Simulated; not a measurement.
# Timings for GdPt3: PBE and r²SCAN

The system is a crystal of composition GdPt3. A relaxation of cell and atoms at the r²SCAN level (4 atoms, 12×12×12 k mesh) took 3.2 min, on 1 thread of an Intel Xeon Platinum 8488C (Sapphire Rapids). Every run below took under five minutes.

Starting cell: 4 atoms, space group Pm-3m, edges of 4.124 Å, angles of 90°, 17.53 Å³ per atom. Relaxations of cell and atoms, run with an electronic-structure code. Further output: populations. Settings: a 12×12×12 k mesh; spin-polarised. Hardware for each run: 1 thread of an Intel Xeon Platinum 8488C (Sapphire Rapids).
- PBE (plane waves to 420 eV with PAW): 2.0 min; relaxed volume 17.81 Å³/atom, no gap, net moment 7.05 μB
- r²SCAN (plane waves to 500 eV with PAW): 3.2 min; relaxed volume 17.48 Å³/atom, no gap, net moment 7.05 μB

No cost ratio is given, since the runs differ in settings.

The r²SCAN run was launched with `dft run input.yaml --threads 1 --pin off --max-ram 2560MiB --backend cpu --events-out ev --progress --plain --runs-dir out`.

Times are wall-clock times, each measured once on a host shared with other jobs, which makes it rough. The program was a development build of December 2026, and later builds may differ in speed. With spin, its times can include a search for a lower state. Some runs may not have reached the lowest state. Results belong to these settings; their convergence is not shown here.
